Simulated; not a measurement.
# The cost of calculations on Cu8In5Ga3Se16

The system is a periodic cell of composition Cu8In5Ga3Se16. A run at the HSE06 level (64 atoms, 1×1×1 k mesh) needed 70 s, on one NVIDIA GB300 GPU and 8 threads of an Arm Neoverse V2.

Cell: 64 atoms, space group P1, edges of 11.378, 11.374 and 11.412 Å, angles of 90°, 23.08 Å³ per atom. Single points with forces, populations and analysis of states, computed with an electronic-structure code. Settings: a 1×1×1 k mesh; no spin polarisation. Each one ran with one NVIDIA GB300 GPU and 8 threads of an Arm Neoverse V2.

| Method | Basis | Gap (eV) | Largest force (eV/Å) | Wall time |
| --- | --- | --- | --- | --- |
| r²SCAN | PAW, 500 eV | 0.19 | 0.388 | 7.7 s |
| HSE06 | PAW, 420 eV | 0.99 | 0.653 | 70 s |

No cost ratio is given, since the runs differ in settings.

The HSE06 run was launched with `dft run in.yaml --threads 8 --pin off --max-ram 118750MiB --runs-dir r --events-out ev --progress --plain --backend cuda --devices 0,`.

Times are wall-clock times, each measured once on a host shared with other jobs, which makes it rough. Other jobs may have used the GPU too. The program was a development build of December 2026, and later builds may differ in speed. Gaps are read on the k mesh, which can miss the band edges. Results belong to these settings; their convergence is not shown here.
